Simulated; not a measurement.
# GeS4 at 7 levels of theory: results, times and hardware

GeS4 has 5 atoms, and is taken here as neutral and with spin multiplicity 3, which need not be its ground state. A run at the MP2/def2-TZVP level (196 basis functions) took 8.5 s, on 4 threads of an Arm Neoverse V2, building on an earlier run. Every run below took under a minute.

Neighbour distances: Ge–S 2.28 Å, S–S 2.02 Å. Single points, computed with an electronic-structure code. Settings: unrestricted; no search from other starts. Each one ran with 4 threads of an Arm Neoverse V2.

| Method | Basis | Energy (hartree) | Correlation energy (hartree) | Wall time | Notes |
| --- | --- | --- | --- | --- | --- |
| PBE-D4 | def2-TZVP (196 functions) | −3668.88914 | – | 3.7 s | started from an earlier run |
| revPBE-D4 | def2-TZVP (196 functions) | −3669.44110 | – | 3.7 s | started from an earlier run |
| r²SCAN-D4 | def2-TZVP (196 functions) | −3669.73911 | – | 9.5 s | started from an earlier run |
| HF | STO-3G (54 functions) | −3624.42729 | – | 0.70 s |  |
| PBE0-D4 | def2-TZVP (196 functions) | −3669.03645 | – | 8.0 s | started from an earlier run |
| B2PLYP | def2-TZVP (196 functions) | −3668.96509 | – | 24 s | 29 frozen orbitals; started from an earlier run |
| MP2 | def2-TZVP (196 functions) | −3666.40219 | −0.86963 | 8.5 s | 29 frozen orbitals; started from an earlier run |

No ratio to PBE-D4/def2-TZVP is drawn for the higher levels, because of a start from an earlier run.

The MP2/def2-TZVP run was launched with `dft run in.yaml --threads 4 --pin off --events-out ev --progress --plain --max-ram 4787MiB`.

Each time is the wall time of a single run on a host shared with other jobs, which makes it rough. The times of the program are those of a development build of December 2026. The results hold for the settings shown, and need not be converged.
